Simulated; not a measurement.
# How long does r²SCAN take for KMgF3?

The system is a crystal of composition KMgF3. A run at the r²SCAN level (15 atoms, 6×6×6 k mesh) needed 2.4 min, on 1 thread of an Arm Neoverse N1.

Cell: 15 atoms, space group R-3m, edges of 8.135 Å, angles of 42.3°, 14.70 Å³ per atom. Single points with forces and stress, computed with an electronic-structure code. Settings: a 6×6×6 k mesh; no spin polarisation. Each run used 1 thread of an Arm Neoverse N1.

| Method | Basis | Gap (eV) | Pressure (GPa) | Largest force (eV/Å) | Wall time | Notes |
| --- | --- | --- | --- | --- | --- | --- |
| PBE | PAW, 420 eV | 6.47 | 0.0 | 0.002 | 5.8 min | also bands on a path, DOS and populations |
| r²SCAN | PAW, 500 eV | 7.34 | −3.3 | 0.220 | 2.4 min |  |

No ratio is drawn from the two times, since the runs differ in settings.

The r²SCAN run was launched with `dft run input.yaml --threads 1 --pin off --max-ram 2560MiB --backend cpu --events-out ev --progress --plain --runs-dir out`.

Each time is the wall time of a single run on a host shared with other jobs, which makes it rough. The times of the program are those of a development build of December 2026. Gaps are read on the k mesh, which can miss the band edges. The results hold for the settings shown, and need not be converged.
